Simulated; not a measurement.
# What r²SCAN and CCSD(T) cost for C5H3FO

C5H3FO (SMILES O=CC#CC=CF) has 10 atoms, and is taken here as neutral and with spin multiplicity 1. A run at the CCSD(T)/def2-SVP level (113 basis functions) needed 18 s, on 2 threads of an Intel Xeon at 2.7 GHz.

Neighbour distances: C–F 1.32 Å, C–O 1.21 Å, C–C 1.22 to 1.45 Å, C–H 1.09 to 1.12 Å. Single points, computed with an electronic-structure code. Each one ran with 2 threads of an Intel Xeon at 2.7 GHz.

| Method | Basis | Energy (hartree) | Correlation energy (hartree) | Wall time | Notes |
| --- | --- | --- | --- | --- | --- |
| MP2 | def2-TZVPP (259 functions) | −366.66277 | −1.23575 | 11 s | 7 frozen orbitals |
| CCSD(T) | def2-SVP (113 functions) | −366.05914 | −1.06342 | 18 s | 7 frozen orbitals |

No ratio is drawn from the two times, since the runs differ in settings.

Another geometry was used too. Neighbour distances: C–F 1.33 Å, C–O 1.20 Å, C–C 1.21 to 1.42 Å, C–H 1.08 to 1.11 Å. Single point, computed with an electronic-structure code. Settings: def2-SVP (113 functions); no search from other starts. r²SCAN-D4 took 1.5 s on 2 threads of an Intel Xeon at 2.7 GHz. Result: energy −366.82076 hartree.

The CCSD(T)/def2-SVP run was launched with `dft run input.yaml --threads 2 --pin off --max-ram 4350MiB --events-out events.jsonl --progress --plain --runs-dir runs`.

Each time is the wall time of a single run on a host shared with other jobs, which makes it rough. The program was a development build of December 2026, and later builds may differ in speed. Unless noted, its times include a search for a lower state from other starts. The results hold for the settings shown, and need not be converged.
